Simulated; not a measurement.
# Timings for CH5AlMg: PBE, CCSD(T) and more

CH5AlMg has 8 atoms, and is taken here as neutral and with spin multiplicity 1. A run at the CCSD(T)/def2-TZVPP level (175 basis functions) took 39 s, on 2 threads of an Arm Neoverse V1. Every run below took under a minute.

Neighbour distances: Mg–Al 3.01 Å, Al–C 1.96 Å, Mg–H 1.73 Å, C–H 1.10 Å. Single points, run with an electronic-structure code. Settings: def2-TZVPP (175 functions). Each run used 2 threads of an Arm Neoverse V1.

| Method | Energy (hartree) | Correlation energy (hartree) | HOMO–LUMO gap (eV) | Wall time | Notes |
| --- | --- | --- | --- | --- | --- |
| PBE-D4 | −483.25199 | – | – | 1.8 s |  |
| r²SCAN-D4 | −483.48709 | – | – | 3.7 s |  |
| B3LYP-D4 | −483.63788 | – | – | 2.2 s |  |
| PBE0-D4 | −483.30185 | – | 4.06 | 2.2 s |  |
| ωB97M-V | −483.51133 | – | – | 9.0 s |  |
| CCSD(T) | −482.78376 | −0.52117 | – | 39 s | 7 frozen orbitals |

With matching settings and hardware, r²SCAN-D4 took about 2.1 times as long as PBE-D4, ωB97M-V about 5.1 times and CCSD(T) about 22 times.

The CCSD(T) run was launched with `dft run in.yaml --threads 2 --pin off --events-out ev --progress --plain --max-ram 4352MiB`.

Each time is the wall time of a single run on a shared host, where other jobs can slow it. The program was a development build of December 2026, and later builds may differ in speed. Unless noted, its times include a search for a lower state from other starts. Results belong to these settings; their convergence is not shown here.
